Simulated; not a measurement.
# The cost of calculations on Ga4P4H14

Ga4P4H14 has 22 atoms, and is taken here with a charge of +1 and with spin multiplicity 2. A run at the PBE0-D4/def2-TZVP level (424 basis functions) needed 8.0 s, on one NVIDIA H100 GPU and 2 threads of an AMD EPYC 7R13 (Zen 3).

Neighbour distances: Ga–P 2.39 to 2.48 Å, Ga–H 1.57 to 1.58 Å, P–H 1.43 Å. Single points, run with an electronic-structure code. Settings: def2-TZVP (424 functions); unrestricted; no search from other starts; density fitting. Each run used one NVIDIA H100 GPU and 2 threads of an AMD EPYC 7R13 (Zen 3).

| Method | Energy (hartree) | Wall time | Notes |
| --- | --- | --- | --- |
| PBE-D4 | −9071.30162 | 4.9 s | started from an earlier run |
| BHLYP-D4 | −9073.00114 | 6.0 s | started from an earlier run |
| PBE0-D4 | −9071.58011 | 8.0 s |  |

No ratio to PBE-D4 is drawn for BHLYP-D4 or PBE0-D4, because of different settings or a start from an earlier run.

The PBE0-D4 run was launched with `dft run in.yaml --threads 2 --pin off --events-out ev --progress --plain --max-ram 22528MiB --backend cuda --devices 0, --max-vram 18GiB`.

Times are wall-clock times, each measured once on a host shared with other jobs, which makes it rough. Other jobs may have used the GPU too. The program was a development build of December 2026, and later builds may differ in speed. The results hold for the settings shown, and need not be converged.
